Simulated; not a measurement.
# Timings for C4H13BS: HF and r²SCAN

C4H13BS (SMILES [BH3-][SH+]CCCC) has 19 atoms, and is taken here as neutral and with spin multiplicity 1. A run at the r²SCAN-D4/def2-SVP level (153 basis functions) finished in 4.2 s, on 2 threads of an Arm Neoverse V1.

Neighbour distances include: C–S 1.83 Å, B–S 2.00 Å, C–C 1.52 to 1.53 Å, S–H 1.34 Å. Single points, run with an electronic-structure code. Each one ran with 2 threads of an Arm Neoverse V1.

| Method | Basis | Energy (hartree) | HOMO–LUMO gap (eV) | Wall time | Notes |
| --- | --- | --- | --- | --- | --- |
| r²SCAN-D4 | def2-SVP (153 functions) | −582.86163 | 6.41 | 4.2 s | no search from other starts |
| HF | STO-3G (47 functions) | −574.75259 | – | 0.32 s |  |

No ratio is drawn from the two times, since the runs differ in settings.

The r²SCAN-D4/def2-SVP run was launched with `dft run input.yaml --threads 2 --pin off --max-ram 6090MiB --events-out events.jsonl --progress --plain --runs-dir runs`.

Each time is the wall time of a single run on a host shared with other jobs, which makes it rough. The program was a development build of December 2026, and later builds may differ in speed. Unless noted, its times include a search for a lower state from other starts. The results hold for the settings shown, and need not be converged.
